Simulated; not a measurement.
# What PBE and PBE0 cost for Al4P

Al4P has 5 atoms, and is taken here as neutral and with spin multiplicity 2. A run at the PBE0-D4/def2-TZVP level (185 basis functions) finished in 8.0 s, on 4 threads of an Arm Neoverse V1. Every run below took under a minute.

Neighbour distances: Al–P 2.36 to 2.50 Å, Al–Al 2.57 to 2.73 Å. Single points, run with an electronic-structure code. Settings: def2-TZVP (185 functions); unrestricted; no search from other starts. Each run used 4 threads of an Arm Neoverse V1.

| Method | Energy (hartree) | Wall time | Notes |
| --- | --- | --- | --- |
| PBE-D4 | −1310.44049 | 4.0 s | started from an earlier run |
| r²SCAN-D4 | −1310.97512 | 12 s | started from an earlier run |
| PBE0-D4 | −1310.54037 | 8.0 s |  |

No ratio to PBE-D4 is drawn for r²SCAN-D4 or PBE0-D4, because of different settings or a start from an earlier run.

The PBE0-D4 run was launched with `dft run in.yaml --threads 4 --pin off --events-out ev --progress --plain --max-ram 4787MiB`.

Each time is the wall time of a single run on a host shared with other jobs, which makes it rough. The program was a development build of December 2026, and later builds may differ in speed. The results hold for the settings shown, and need not be converged.
